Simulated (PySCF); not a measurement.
# Timings for HfNH6O3: PBE, PBE0 and more

HfNH6O3 has 11 atoms, and is taken here with a charge of +1 and with spin multiplicity 1. A run at the PBE0 level (118 basis functions) took 6.6 s in PySCF, on 2 threads of an Arm Neoverse V1, building on an earlier run. Every run below took under ten seconds.

Neighbour distances: Hf–O 1.91 Å, Hf–N 2.32 Å, O–H 0.96 Å, N–H 1.03 Å. Single points with forces, computed with PySCF 2.14.0. Settings: Hf def2-SVP with ECP60, O def2-SVP, H def2-SVP, N def2-SVP (118 functions); density fitting; started from an earlier run. Hardware for each run: 2 threads of an Arm Neoverse V1.

| Method | Energy (hartree) | HOMO–LUMO gap (eV) | Wall time |
| --- | --- | --- | --- |
| PBE | −331.56775 | 5.92 | 7.5 s |
| CAM-B3LYP | −331.71358 | 10.64 | 8.5 s |
| PBE0 | −331.53342 | 8.44 | 6.6 s |
| ωB97X | −331.79634 | 12.86 | 8.4 s |

No ratio to PBE is drawn for CAM-B3LYP, PBE0 or ωB97X, because of a start from an earlier run.

The PBE0 run was launched with `OMP_NUM_THREADS=2 python run.py`.

Times are wall-clock times, each measured once on a host shared with other jobs, which makes it rough. The results hold for the settings shown, and need not be converged.
